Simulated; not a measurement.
# How long does MP2 take for C11H21AuS?

C11H21AuS (SMILES C=CCCCCCCCCC[S][Au]) has 34 atoms, and is taken here as neutral and with spin multiplicity 1. A run at the MP2/def2-SVP level (309 basis functions) finished in 21 s, on 4 threads of an Arm Neoverse V2, building on an earlier run. Every run below took under a minute.

Neighbour distances: Au–S 2.27 Å, C–S 1.83 Å, C–C 1.34 to 1.54 Å, C–H 1.10 to 1.11 Å. Single points, computed with an electronic-structure code. Settings: no search from other starts; core potential. Each one ran with 4 threads of an Arm Neoverse V2.
- PBE-D4 (def2-SVP, 309 functions; started from an earlier run): 7.5 s; energy −964.59333 hartree, HOMO–LUMO gap 1.46 eV
- r²SCAN-D4 (def2-TZVP, 544 functions; started from an earlier run; also forces): 35 s; energy −965.67038 hartree, HOMO–LUMO gap 1.77 eV, dipole 2.19 D
- B3LYP-D3(BJ) (def2-SVPD, 450 functions): 27 s; energy −965.46069 hartree
- PBE0-D4 (def2-SVP, 309 functions; started from an earlier run): 17 s; energy −964.65824 hartree, HOMO–LUMO gap 3.38 eV
- MP2 (def2-SVP, 309 functions; 16 frozen orbitals; started from an earlier run): 21 s; energy −962.69470 hartree, correlation energy −2.04860 hartree

No ratio to PBE-D4/def2-SVP is drawn for the higher levels, because of different settings or a start from an earlier run.

The MP2/def2-SVP run was launched with `dft run in.yaml --threads 4 --pin off --events-out ev --progress --plain --max-ram 6963MiB`.

Each time is the wall time of a single run on a host shared with other jobs, which makes it rough. The times of the program are those of a development build of December 2026. Results belong to these settings; their convergence is not shown here.
